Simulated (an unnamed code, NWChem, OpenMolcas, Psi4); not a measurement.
# How long does CCSD(T) take for CH4FSi?

CH4FSi has 7 atoms, and is taken here with a charge of −1 and with spin multiplicity 1. A run at the CCSD(T)/def2-TZVP level (123 basis functions) needed 14 s in the unnamed code, on 1 thread of an Arm Neoverse V1.

Neighbour distances: Si–F 1.70 Å, Si–C 1.75 Å, Si–H 1.52 Å, C–H 1.10 Å. Single points, computed with the unnamed code. Settings: def2-TZVP (123 functions). Hardware for each run: 1 thread of an Arm Neoverse V1.

| Method | Energy (hartree) | Correlation energy (hartree) | Wall time | Notes |
| --- | --- | --- | --- | --- |
| BLYP | −429.93213 | – | 2.0 s |  |
| PBE | −429.66097 | – | 2.0 s |  |
| r²SCAN | −429.87240 | – | 4.2 s |  |
| HF | −428.66002 | – | 0.91 s |  |
| B3LYP | −429.99634 | – | 2.3 s |  |
| PBE0-D4 | −429.69851 | – | 2.3 s |  |
| ωB97M-V | −429.89328 | – | 8.4 s |  |
| B2PLYP | −429.75002 | – | 4.2 s | 7 frozen orbitals |
| MP2 | −429.21942 | −0.55940 | 1.5 s | 7 frozen orbitals |
| RPA@PBE | −429.53287 | −0.91292 | 4.2 s | 7 frozen orbitals |
| CCSD(T) | −429.26715 | −0.60712 | 14 s | 7 frozen orbitals |

With matching settings and hardware, B2PLYP took about 2.1 times as long as PBE, MP2 about 0.78 times and RPA@PBE about 2.1 times. A ratio under one can come from fewer iterations or a quieter host. No ratio to PBE is drawn for CCSD(T), since the runs differ in settings. MP2 gives 92 % of the correlation energy of CCSD(T).

Another geometry was used too. Neighbour distances: Si–F 1.60 Å, Si–C 1.83 Å, Si–H 1.49 Å, C–H 1.09 Å. Single points, run with OpenMolcas 26.06. Settings: 6-311+G** (98 functions). Hardware for each run: 1 thread of an AMD EPYC 7R43 (Zen 3).

| Method | Energy (hartree) | Correlation energy (hartree) | HOMO–LUMO gap (eV) | Notes |
| --- | --- | --- | --- | --- |
| PBE | −429.61363 | – | 1.58 |  |
| r²SCAN | −429.82464 | – | 2.32 |  |
| HF | −428.61292 | – | 6.26 |  |
| B3LYP | −429.94995 | – | 2.61 |  |
| B2PLYP | −429.67732 | – | – | 7 frozen orbitals |
| MP2 | −429.08901 | −0.47610 | – | 7 frozen orbitals |
| CCSD(T) | −429.13061 | −0.51769 | – | 7 frozen orbitals; Cholesky decomposition |

The highest filled level lies above zero in at least one run, where the extra charge is then held only by the finite basis.

The geometry is the same as just above. Single points, run with Psi4 1.11.

| Method | Basis | Energy (hartree) | Correlation energy (hartree) | HOMO–LUMO gap (eV) | Hardware | Notes |
| --- | --- | --- | --- | --- | --- | --- |
| r²SCAN | 6-311G** (86 functions) | −430.46703 | – | – | 1 thread, Intel Xeon Platinum 8581C (Emerald Rapids) | unrestricted; sfX2C; density fitting |
| HF | 6-311+G** (98 functions) | −428.61292 | – | 6.26 | 1 thread, Intel Xeon Platinum 8259CL (Cascade Lake) |  |
| M06-2X | 6-311+G** (98 functions) | −429.84205 | – | 3.90 | 1 thread, Intel Xeon 6975P-C (Granite Rapids) | also forces |
| MP2 | 6-311+G** (98 functions) | −429.08901 | −0.47610 | – | 1 thread, Intel Xeon Platinum 8259CL (Cascade Lake) | 7 frozen orbitals |
| CCSD | 6-311+G** (98 functions) | −429.11617 | −0.50325 | – | 1 thread, AMD EPYC 7R13 (Zen 3) | 7 frozen orbitals |

No ratio to r²SCAN/6-311G** is drawn for M06-2X/6-311+G**, MP2/6-311+G** or CCSD/6-311+G**, since the runs differ in hardware and settings. The highest filled level lies above zero in at least one run, where the extra charge is then held only by the finite basis. MP2/6-311+G** gives 95 % of the correlation energy of CCSD/6-311+G**.

The geometry is the same as just above. Single points, run with NWChem 7.3.0. Settings: 6-311+G** (98 functions).

| Method | Energy (hartree) | Correlation energy (hartree) | HOMO–LUMO gap (eV) | Hardware | Notes |
| --- | --- | --- | --- | --- | --- |
| SVWN5 | −427.74310 | – | – | 1 thread, Intel Xeon Platinum 8259CL (Cascade Lake) |  |
| HF | −428.61292 | – | 6.26 | 1 thread, AMD EPYC 7571 |  |
| B3LYP | −429.94995 | – | 2.61 | 1 thread, Intel Xeon Platinum 8259CL (Cascade Lake) |  |
| MP2 | −429.08901 | −0.47610 | – | 1 thread, Intel Xeon Platinum 8259CL (Cascade Lake) | 7 frozen orbitals |
| CCSD(T) | −429.13061 | −0.51769 | – | 1 thread, Intel Xeon Platinum 8259CL (Cascade Lake) | 7 frozen orbitals |

The highest filled level lies above zero in at least one run, where the extra charge is then held only by the finite basis. MP2 gives 92 % of the correlation energy of CCSD(T).

The CCSD(T)/def2-TZVP run was launched with `dft run input.yaml --threads 1 --pin off --max-ram 3480MiB --events-out events.jsonl --progress --plain --runs-dir runs`.

Each time is the wall time of a single run on a shared host, where other jobs can slow it. The times of the unnamed code are those of a development build of December 2026. Unless noted, its times include a search for a lower state from other starts. The results hold for the settings shown, and need not be converged.
